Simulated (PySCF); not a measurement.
The cost of calculations on C5H4F4O2

C5H4F4O2 (SMILES C=C(OC(F)F)C(=O)C(F)F) has 15 atoms, and is taken here as neutral and with spin multiplicity 1. An NMR calculation at the PBE0/pcSseg-1 level (207 basis functions) finished in 36 s in PySCF, on 1 thread of an Arm Neoverse V2.

Neighbour distances: C–F 1.32 to 1.35 Å, C–O 1.20 to 1.37 Å, C–C 1.34 to 1.54 Å, C–H 1.09 to 1.11 Å. NMR calculations, run with PySCF 2.14.0 (with in-house routines). Settings: density fitting. Each run used 1 thread of an Arm Neoverse V2.

Method   Basis                     Mean C shielding (ppm)  Mean H shielding (ppm)  HOMO–LUMO gap (eV)  Wall time  Notes
PBE0     pcSseg-1 (207 functions)  47.0                    25.32                   5.74                36 s       also field gradients and fields on a grid
ωB97X-D  pcSseg-2 (452 functions)  41.9                    25.38                   9.36                2.4 min

No ratio is drawn from the two times, since the runs differ in settings.

Each time is the wall time of a single run on a shared host, where other jobs can slow it. The results hold for the settings shown, and need not be converged.
